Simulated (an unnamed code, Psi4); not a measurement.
GeSiH5Cl: results and run times by method

GeSiH5Cl has 8 atoms, and is taken here with a charge of +1 and with spin multiplicity 2. A run at the B3LYP/def2-SVPD level (129 basis functions) finished in 10 s in Psi4, on 1 thread of an Intel Xeon 6975P-C (Granite Rapids).

Neighbour distances: Ge–Cl 2.22 Å, Ge–Si 2.40 Å, Ge–H 1.54 Å, Si–H 1.49 Å. Single point, computed with Psi4 1.11. Settings: def2-SVPD (129 functions); unrestricted; density fitting. B3LYP took 10 s on 1 thread of an Intel Xeon 6975P-C (Granite Rapids). Result: energy −2828.95811 hartree.

Another geometry was used too. Neighbour distances: Ge–Cl 2.26 Å, Ge–Si 2.42 Å, Ge–H 1.53 Å, Si–H 1.48 to 1.49 Å. Single point, run with the unnamed code. Settings: 3-21G (59 functions); unrestricted HF. Result: energy −2812.60688 hartree.

The B3LYP/def2-SVPD run was launched with:
    python job.py

Each time is the wall time of a single run on a host shared with other jobs, which makes it rough. The unnamed code was a development build of December 2026. The results hold for the settings shown, and need not be converged.
